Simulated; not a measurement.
# What PBE and r²SCAN0 cost for C4H12HfS4

C4H12HfS4 (SMILES C[S][Hf]([S]C)([S]C)[S]C) has 21 atoms, and is taken here as neutral and with spin multiplicity 3, which need not be its ground state. A run at the r²SCAN0-D3(BJ)-ATM/def2-mTZVPP level (280 basis functions) needed 26 s, on one NVIDIA H100 GPU and 4 threads of an AMD EPYC 7R13 (Zen 3). Every run below took under a minute.

Neighbour distances: Hf–S 2.70 to 2.73 Å, C–S 2.04 to 2.05 Å, C–H 1.22 to 1.23 Å. The geometry need not be a minimum. Single point, run with an electronic-structure code. Settings: def2-mTZVPP (280 functions); restricted open-shell; core potential. r²SCAN0-D3(BJ)-ATM took 26 s on one NVIDIA H100 GPU and 4 threads of an AMD EPYC 7R13 (Zen 3). Result: energy −1800.10563 hartree.

Another geometry was used too. Neighbour distances: Hf–S 2.41 to 2.44 Å, Hf–C 3.07 Å, C–S 1.82 to 1.83 Å, C–H 1.09 to 1.10 Å. Single point, run with an electronic-structure code. Settings: def2-mTZVPP (280 functions); unrestricted; core potential. PBE-D4 took 11 s on one NVIDIA H100 GPU and 4 threads of an AMD EPYC 7R13 (Zen 3). Result: energy −1799.69763 hartree.

The r²SCAN0-D3(BJ)-ATM run was launched with `dft run in.yaml --threads 4 --pin off --events-out ev --progress --plain --max-ram 46080MiB --backend cuda --devices 0, --max-vram 37GiB`.

Times are wall-clock times, each measured once on a shared host, where other jobs can slow it. Other jobs may have used the GPU too. The program was a development build of December 2026, and later builds may differ in speed. Unless noted, its times include a search for a lower state from other starts. Results belong to these settings; their convergence is not shown here.
